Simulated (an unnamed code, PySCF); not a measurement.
# Timings for C3H9BSi: r²SCAN and more

C3H9BSi (SMILES BC([SiH3])=CC) has 14 atoms, and is taken here as neutral and with spin multiplicity 1.

Neighbour distances include: Si–C 1.90 Å, C–C 1.33 to 1.50 Å, B–C 1.53 Å, Si–H 1.46 to 1.47 Å. Single points, run with the unnamed code. Each one ran with 2 threads of an Intel Xeon 6975P-C (Granite Rapids).

| Method | Basis | Energy (hartree) | Wall time | Notes |
| --- | --- | --- | --- | --- |
| r²SCAN-D4 | def2-SVP (119 functions) | −433.69966 | 0.92 s | no search from other starts |
| HF | STO-3G (38 functions) | −427.38736 | 0.14 s |  |

No ratio is drawn from the two times, since the runs differ in settings.

Neighbour distances include: Si–C 1.90 Å, C–C 1.33 to 1.50 Å, B–C 1.53 Å, Si–H 1.46 to 1.47 Å. NMR calculation with field gradients, computed with PySCF 2.14.0 (with in-house routines). Settings: pcSseg-1 (137 functions); density fitting; PBE0. Result: mean C shielding 76.4 ppm, mean H shielding 27.21 ppm, HOMO–LUMO gap 5.60 eV.

The r²SCAN-D4/def2-SVP run was launched with `dft run input.yaml --threads 2 --pin off --max-ram 4350MiB --events-out events.jsonl --progress --plain --runs-dir runs`.

Each time is the wall time of a single run on a host shared with other jobs, which makes it rough. The times of the unnamed code are those of a development build of December 2026. Unless noted, its times include a search for a lower state from other starts. The results hold for the settings shown, and need not be converged.
